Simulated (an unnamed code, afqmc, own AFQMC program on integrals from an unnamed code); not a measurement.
# The cost of calculations on NH3

NH3 has 4 atoms, and is taken here as neutral and with spin multiplicity 3, which need not be its ground state. A run at the CCSDT(Q)/cc-pVTZ level (72 basis functions) took 4.0 s in the unnamed code, on one NVIDIA H100 GPU and 2 threads of an AMD EPYC 7R13 (Zen 3).

Neighbour distances: N–H 1.04 to 1.17 Å. No bond of normal length joins H and NH2, which come within 0.85 Å. The geometry need not be a minimum. Single points, computed with the unnamed code.

| Method | Basis | Energy (hartree) | Correlation energy (hartree) | Wall time | Hardware | Notes |
| --- | --- | --- | --- | --- | --- | --- |
| LDA | cc-pVTZ (72 functions) | −55.89372 | – | 0.33 s | 1 thread, AMD EPYC 7R13 (Zen 3) | unrestricted |
| PBE | cc-pVTZ (72 functions) | −56.31895 | – | 0.70 s | 1 thread, AMD EPYC 7R13 (Zen 3) | unrestricted |
| r²SCAN | cc-pVTZ (72 functions) | −56.36286 | – | 1.1 s | 1 thread, AMD EPYC 7R13 (Zen 3) | unrestricted |
| HF | cc-pVTZ (72 functions) | −56.05552 | – | 0.34 s | 1 thread, AMD EPYC 7R13 (Zen 3) | unrestricted |
| B3LYP | cc-pVTZ (72 functions) | −56.39722 | – | 0.67 s | 1 thread, AMD EPYC 7R13 (Zen 3) | unrestricted |
| PBE0 | cc-pVTZ (72 functions) | −56.32215 | – | 0.61 s | 1 thread, AMD EPYC 7R13 (Zen 3) | unrestricted |
| ωB97M-V | cc-pVTZ (72 functions) | −56.34968 | – | 2.1 s | 1 thread, AMD EPYC 7R13 (Zen 3) | unrestricted |
| B2PLYP | cc-pVTZ (72 functions) | −56.33955 | – | 0.89 s | 1 thread, AMD EPYC 7R13 (Zen 3) | 1 frozen orbital; unrestricted |
| MP2 | cc-pVDZ (29 functions) | −56.18600 | −0.14909 | 0.15 s | 1 thread, Arm Neoverse V1 | 1 frozen orbital; unrestricted |
| RPA@PBE | cc-pVTZ (72 functions) | −56.40711 | −0.36695 | 0.88 s | 1 thread, AMD EPYC 7R13 (Zen 3) | 1 frozen orbital; unrestricted |
| MRCISD+Q(4,4) | cc-pVTZ (72 functions) | −56.27511 | – | 1.9 s | 1 × NVIDIA H100 + 2 threads, AMD EPYC 7R13 (Zen 3) | frozen core; restricted open-shell |
| CCSD(T) | cc-pVTZ (72 functions) | −56.27663 | −0.22111 | 1.9 s | 1 thread, AMD EPYC 7R13 (Zen 3) | 1 frozen orbital; unrestricted |
| CCSD(T) | def2-QZVPP (147 functions) | −56.29414 | −0.23317 | 4.5 s | 1 × NVIDIA H100 + 1 thread, AMD EPYC 7R13 (Zen 3) | 1 frozen orbital; unrestricted |
| CCSDT(Q) | cc-pVTZ (72 functions) | −56.27749 | −0.22197 | 4.0 s | 1 × NVIDIA H100 + 2 threads, AMD EPYC 7R13 (Zen 3) | 1 frozen orbital; unrestricted |
| CCSDTQ | cc-pVDZ (29 functions) | −56.21603 | −0.17912 | 22 s | 1 × NVIDIA H100 + 2 threads, AMD EPYC 7R13 (Zen 3) | 1 frozen orbital; unrestricted |
| full CI | cc-pVDZ (29 functions) | −56.21599 | – | 24 s | 1 × NVIDIA H100 + 2 threads, AMD EPYC 7R13 (Zen 3) | 1 frozen orbital; restricted open-shell |

No ratio to PBE/cc-pVTZ is drawn for the higher levels, because of different hardware or settings or searches for a lower state. CCSDT(Q)/cc-pVTZ lies 0.86 millihartree below CCSD(T)/cc-pVTZ.

The geometry is the same as above. Single point, run with afqmc (an in-house AFQMC program). Settings: cc-pVTZ (72 functions); unrestricted; 8 correlated electrons; integrals made beforehand. AFQMC/CISD (phaseless, with the CISD trial state; statistical error 0.10 millihartree) result: energy −56.27719 hartree.

The CCSDT(Q)/cc-pVTZ run was launched with `dft run in.yaml --threads 2 --pin off --events-out ev --progress --plain --max-ram 16896MiB --backend cuda --devices 0, --max-vram 18GiB`.

Times are wall-clock times, each measured once on a host shared with other jobs, which makes it rough. Other jobs may have used the GPU too. The unnamed code was a development build of December 2026, and later builds may differ in speed. Unless noted, its times include a search for a lower state from other starts. The results hold for the settings shown, and need not be converged.
